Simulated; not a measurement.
# The cost of calculations on CH3Cl3O2W

CH3Cl3O2W (SMILES C[O][W](=[O])([Cl])([Cl])[Cl]) has 10 atoms, and is taken here as neutral and with spin multiplicity 1. A run at the CCSD(T)/def2-TZVPP level (317 basis functions) needed 20 s, on one NVIDIA H100 GPU and 2 threads of an AMD EPYC 7R13 (Zen 3). Every run below took under a minute.

Neighbour distances: W–Cl 2.30 to 2.31 Å, W–O 1.67 to 1.85 Å, C–O 1.40 Å, C–H 1.09 to 1.10 Å. Single points, computed with an electronic-structure code. Settings: core potential. Each one ran with one NVIDIA H100 GPU and 2 threads of an AMD EPYC 7R13 (Zen 3).

| Method | Basis | Energy (hartree) | Correlation energy (hartree) | HOMO–LUMO gap (eV) | Dipole (D) | Wall time | Notes |
| --- | --- | --- | --- | --- | --- | --- | --- |
| LDA | def2-TZVPP (317 functions) | −1632.46120 | – | 2.78 | – | 16 s |  |
| revPBE-D4 | def2-TZVPP (317 functions) | −1638.23416 | – | 2.84 | – | 14 s |  |
| B97M-V | def2-TZVPP (317 functions) | −1638.03865 | – | 3.27 | – | 16 s |  |
| r²SCAN-D4 | def2-TZVPP (317 functions) | −1638.30240 | – | 3.15 | 3.74 | 18 s | also forces |
| HSE06-D4 | def2-TZVPP (317 functions) | −1637.73334 | – | 4.05 | – | 15 s |  |
| PBE0-D4 | def2-TZVPP (317 functions) | −1637.76586 | – | 4.82 | – | 10 s |  |
| r²SCAN0-D4 | def2-TZVPP (317 functions) | −1638.17970 | – | 5.06 | – | 14 s |  |
| B2PLYP | def2-TZVPP (317 functions) | −1637.80223 | – | – | – | 15 s | 18 frozen orbitals |
| MP2 | def2-QZVPP (552 functions) | −1636.50591 | −1.91686 | – | – | 23 s | 18 frozen orbitals |
| RPA@PBE | def2-TZVPP (317 functions) | −1637.03956 | −2.61813 | – | – | 24 s | 18 frozen orbitals |
| CCSD(T) | def2-TZVPP (317 functions) | −1636.36847 | −1.82778 | – | – | 20 s | 18 frozen orbitals |

No ratio to LDA/def2-TZVPP is drawn for the higher levels, because of different settings or a GPU on a shared host. A busy host probably lengthened several of these runs.

The CCSD(T)/def2-TZVPP run was launched with `dft run in.yaml --threads 2 --pin off --events-out ev --progress --plain --max-ram 32768MiB --backend cuda --devices 0, --max-vram 18GiB`.

Each time is the wall time of a single run on a host shared with other jobs, which makes it rough. Other jobs may have used the GPU too. The times of the program are those of a development build of December 2026. Unless noted, its times include a search for a lower state from other starts. Results belong to these settings; their convergence is not shown here.
